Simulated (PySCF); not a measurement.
# C4H10GeOSi: results and run times by method

C4H10GeOSi (SMILES [SiH3]O[CH]1C=C[CH2][GeH2]1) has 17 atoms, and is taken here as neutral and with spin multiplicity 1. An NMR calculation at the PBE0/pcSseg-1 level (200 basis functions) needed 44 s in PySCF, on 1 thread of an Arm Neoverse V1. Every run below took under a minute.

Neighbour distances include: Ge–C 1.99 to 2.00 Å, Si–O 1.62 Å, C–O 1.42 Å, C–C 1.32 to 1.50 Å. NMR calculations, run with PySCF 2.14.0 (with in-house routines). Settings: density fitting. Each run used 1 thread of an Arm Neoverse V1.

| Method | Basis | Mean C shielding (ppm) | Mean H shielding (ppm) | HOMO–LUMO gap (eV) | Wall time | Notes |
| --- | --- | --- | --- | --- | --- | --- |
| LDA | pcSseg-1 (200 functions) | 83.5 | 26.46 | 4.91 | 42 s | also field gradients and a triplet excitation |
| PBE0 | pcSseg-1 (200 functions) | 92.8 | 27.23 | 7.27 | 44 s | also field gradients and fields on a grid |
| mPW1PW91 | 6-31G (105 functions) | 112.0 | 28.43 | 7.28 | 14 s | continuum solvent, methanol |

No ratio to LDA/pcSseg-1 is drawn for PBE0/pcSseg-1 or mPW1PW91/6-31G, since the runs differ in settings.

Times are wall-clock times, each measured once on a host shared with other jobs, which makes it rough. Results belong to these settings; their convergence is not shown here.
